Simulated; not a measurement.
# Timings for C2H3Cl3Si: r²SCAN, PBE0-DH and more

C2H3Cl3Si has 9 atoms, and is taken here with a charge of −1 and with spin multiplicity 2. A run at the PBE0-DH/cc-pVDZ level (115 basis functions) finished in 10 s, on 4 threads of an Arm Neoverse V2. Every run below took under a minute.

Neighbour distances: Si–Cl 2.04 Å, Si–C 1.84 Å, C–C 1.33 Å, C–H 1.09 Å. Single points with forces, run with an electronic-structure code. Settings: unrestricted. Each run used 4 threads of an Arm Neoverse V2.

| Method | Basis | Energy (hartree) | Wall time | Notes |
| --- | --- | --- | --- | --- |
| r²SCAN | def2-TZVP (228 functions) | −1748.15578 | 12 s |  |
| PBE0-DH | cc-pVDZ (115 functions) | −1747.46019 | 10 s | 22 frozen orbitals |

No ratio is drawn from the two times, since the runs differ in settings.

Another geometry was used too. Neighbour distances: Si–Cl 2.05 Å, Si–C 1.84 Å, C–C 1.34 Å, C–H 1.10 Å. Single point, computed with an electronic-structure code. Settings: def2-SVPD (169 functions); unrestricted; no search from other starts. PBE0 took 7.2 s on 2 threads of an Arm Neoverse V1. Result: energy −1747.01082 hartree.

The PBE0-DH/cc-pVDZ run was launched with `dft run in.yaml --threads 4 --pin off --events-out ev --progress --plain --max-ram 10444MiB`.

Each time is the wall time of a single run on a shared host, where other jobs can slow it. The program was a development build of December 2026, and later builds may differ in speed. Unless noted, its times include a search for a lower state from other starts. Results belong to these settings; their convergence is not shown here.
